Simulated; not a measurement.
GaBr2Cl at 8 levels of theory: results, times and hardware

GaBr2Cl has 4 atoms, and is taken here with a charge of +1 and with spin multiplicity 2. A run at the CCSD(T)/def2-TZVPP level (186 basis functions) finished in 15 s, on one NVIDIA H100 GPU and 2 threads of an AMD EPYC 7R13 (Zen 3).

Neighbour distances: Ga–Br 2.26 Å, Ga–Cl 2.12 Å. Single points, run with an electronic-structure code. Settings: unrestricted.

Method     Basis                       Energy (hartree)  Correlation energy (hartree)  Wall time  Hardware                                            Notes
PBE-D4     def2-TZVPP (186 functions)  −7531.92860       –                             49 s       2 threads, AMD EPYC 7R13 (Zen 3)
r²SCAN-D4  def2-TZVPP (186 functions)  −7533.09977       –                             1.9 min    2 threads, AMD EPYC 7R13 (Zen 3)
B3LYP-D4   def2-TZVPP (186 functions)  −7533.28664       –                             1.8 min    2 threads, AMD EPYC 7R13 (Zen 3)
PBE0-D4    def2-TZVPP (186 functions)  −7532.16520       –                             83 s       2 threads, AMD EPYC 7R13 (Zen 3)
ωB97M-V    def2-TZVPP (186 functions)  −7532.73421       –                             3.8 min    2 threads, AMD EPYC 7R13 (Zen 3)
B2PLYP     def2-TZVPP (186 functions)  −7531.89487       –                             57 s       2 threads, AMD EPYC 7R13 (Zen 3)                    32 frozen orbitals
MP2        def2-QZVPP (337 functions)  −7529.35738       −1.80414                      22 s       1 × NVIDIA H100 + 2 threads, AMD EPYC 7R13 (Zen 3)  32 frozen orbitals
CCSD(T)    def2-TZVPP (186 functions)  −7528.36996       −0.96838                      15 s       1 × NVIDIA H100 + 2 threads, AMD EPYC 7R13 (Zen 3)  32 frozen orbitals

No ratio to PBE-D4/def2-TZVPP is drawn for the higher levels, because of different hardware or settings or searches for a lower state.

The CCSD(T)/def2-TZVPP run was launched with:
    dft run in.yaml --threads 2 --pin off --events-out ev --progress --plain --max-ram 22528MiB --backend cuda --devices 0, --max-vram 18GiB

Each time is the wall time of a single run on a shared host, where other jobs can slow it. Other jobs may have used the GPU too. The times of the program are those of a development build of December 2026. Unless noted, its times include a search for a lower state from other starts. Results belong to these settings; their convergence is not shown here.
